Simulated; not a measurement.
# Timings for C2H4Li2: HF and r²SCAN

C2H4Li2 has 8 atoms, and is taken here as neutral and with spin multiplicity 1. A run at the r²SCAN-D4/def2-SVP level (66 basis functions) needed 1.8 s, on 1 thread of an Arm Neoverse V2.

Neighbour distances: C–C 1.34 Å, Li–C 1.91 to 2.30 Å, C–H 1.09 to 1.10 Å, Li–H 1.41 Å. Single points, computed with an electronic-structure code. Hardware for each run: 1 thread of an Arm Neoverse V2.
- r²SCAN-D4 (def2-SVP, 66 functions; no search from other starts): 1.8 s; energy −93.43572 hartree
- HF (STO-3G, 24 functions): 0.12 s; energy −91.71493 hartree

No ratio is drawn from the two times, since the runs differ in settings.

The r²SCAN-D4/def2-SVP run was launched with `dft run input.yaml --threads 1 --pin off --max-ram 2610MiB --events-out events.jsonl --progress --plain --runs-dir runs`.

Times are wall-clock times, each measured once on a shared host, where other jobs can slow it. The program was a development build of December 2026, and later builds may differ in speed. Unless noted, its times include a search for a lower state from other starts. Results belong to these settings; their convergence is not shown here.
